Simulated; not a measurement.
The cost of calculations on Cu6Si

Cu6Si has 7 atoms, and is taken here with a charge of +1 and with spin multiplicity 2. A run at the MP2/def2-SVP level (204 basis functions) needed 57 s, on 4 threads of an Intel Xeon at 2.5 GHz, building on an earlier run. Every run below took under five minutes.

Neighbour distances: Cu–Cu 2.39 to 2.56 Å, Cu–Si 2.29 to 2.37 Å. Single points, computed with an electronic-structure code. Settings: unrestricted; no search from other starts. Each one ran with 4 threads of an Intel Xeon at 2.5 GHz.

Method     Basis                      Energy (hartree)  Correlation energy (hartree)  Wall time  Notes
PBE-D4     def2-SVP (204 functions)   −10129.45030      –                             20 s       started from an earlier run
r²SCAN-D4  def2-TZVP (307 functions)  −10132.49843      –                             1.8 min    started from an earlier run
HF         STO-3G (117 functions)     −10008.54385      –                             2.7 min
PBE0-D4    def2-SVP (204 functions)   −10129.45407      –                             46 s       started from an earlier run
MP2        def2-SVP (204 functions)   −10122.92421      −2.04768                      57 s       59 frozen orbitals; started from an earlier run

No ratio to PBE-D4/def2-SVP is drawn for r²SCAN-D4/def2-TZVP, PBE0-D4/def2-SVP or MP2/def2-SVP, because of different settings or a start from an earlier run. ⟨S²⟩ of the unrestricted determinant reaches 8.73, against 0.75 for a pure spin state.

The MP2/def2-SVP run was launched with:
    dft run in.yaml --threads 4 --pin off --events-out ev --progress --plain --max-ram 6963MiB

Each time is the wall time of a single run on a host shared with other jobs, which makes it rough. The times of the program are those of a development build of December 2026. Results belong to these settings; their convergence is not shown here.
